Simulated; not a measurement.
# The cost of calculations on Ga31Sb33

The system is a supercell of composition Ga31Sb33 with a charge of +1 per cell. A run at the HSE06 level (64 atoms, 1×1×1 shifted k mesh) finished in 1.8 min, on one NVIDIA GB200 GPU and 8 threads of an Arm Neoverse V2. Every run below took under five minutes.

Cell: 64 atoms, edges of 12.227 Å, angles of 90°, 28.56 Å³ per atom. Single point with forces, populations and analysis of states, run with an electronic-structure code. Settings: plane waves to 420 eV with PAW; a 1×1×1 shifted k mesh; spin-polarised; symmetry off. HSE06 took 1.8 min on one NVIDIA GB200 GPU and 8 threads of an Arm Neoverse V2. Result: largest force 0.143 eV/Å.

At one k point in this cell, the results of HSE06 may be off.

Starting cell: 64 atoms, edges of 12.227 Å, angles of 90°, 28.56 Å³ per atom. Its atoms' positions may differ from those above. Relaxation of the atoms, computed with an electronic-structure code. Further output: populations. Settings: plane waves to 420 eV with PAW; a 1×1×1 shifted k mesh; spin-polarised; symmetry off. PBEsol took 7.5 s on one NVIDIA GB200 GPU and 8 threads of an Arm Neoverse V2. Result: gap 0.10 eV, net moment 0.99 μB.

The HSE06 run was launched with `dft run in.yaml --threads 8 --pin off --max-ram 118750MiB --runs-dir r --events-out ev --progress --plain --backend cuda --devices 0, --max-vram 170GiB`.

Each time is the wall time of a single run on a host shared with other jobs, which makes it rough. Other jobs may have used the GPU too. The program was a development build of December 2026, and later builds may differ in speed. With spin, its times can include a search for a lower state. Gaps lie between the cell's highest filled and lowest empty level on the k mesh. The results hold for the settings shown, and need not be converged.
